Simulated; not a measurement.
# What PBE and RPA@PBE cost for Pd2Ag2

Pd2Ag2 has 4 atoms, and is taken here with a charge of −1 and with spin multiplicity 4, which need not be its ground state. A run at the RPA@PBE/def2-TZVPD level (160 basis functions) finished in 14 s, on 4 threads of an Arm Neoverse V1, building on an earlier run. Every run below took under five minutes.

Neighbour distances: Pd–Ag 2.62 to 2.63 Å, Pd–Pd 2.60 Å. Single points, run with an electronic-structure code. Settings: def2-TZVPD (160 functions); unrestricted; no search from other starts; core potential; started from an earlier run. Hardware for each run: 4 threads of an Arm Neoverse V1.

| Method | Energy (hartree) | Correlation energy (hartree) | Wall time | Notes |
| --- | --- | --- | --- | --- |
| BLYP-D4 | −549.80141 | – | 7.5 s |  |
| PBE-D4 | −549.97970 | – | 7.0 s |  |
| r²SCAN-D4 | −550.08320 | – | 34 s |  |
| B3LYP-D4 | −550.08994 | – | 24 s |  |
| PBE0-D4 | −549.84516 | – | 19 s |  |
| r²SCAN0-D4 | −549.88147 | – | 66 s |  |
| B2PLYP | −549.28320 | – | 25 s | no frozen orbitals |
| MP2 | −548.28811 | −1.95071 | 15 s | no frozen orbitals |
| RPA@PBE | −548.82081 | −2.64531 | 14 s | no frozen orbitals |

No ratio to PBE-D4 is drawn for the higher levels, because of a start from an earlier run. The highest filled level lies above zero in at least one run, where the extra charge is then held only by the finite basis. ⟨S²⟩ of the unrestricted determinant reaches 3.96, against 3.75 for a pure spin state.

The RPA@PBE run was launched with `dft run in.yaml --threads 4 --pin off --events-out ev --progress --plain --max-ram 3916MiB`.

Times are wall-clock times, each measured once on a host shared with other jobs, which makes it rough. The times of the program are those of a development build of December 2026. The results hold for the settings shown, and need not be converged.
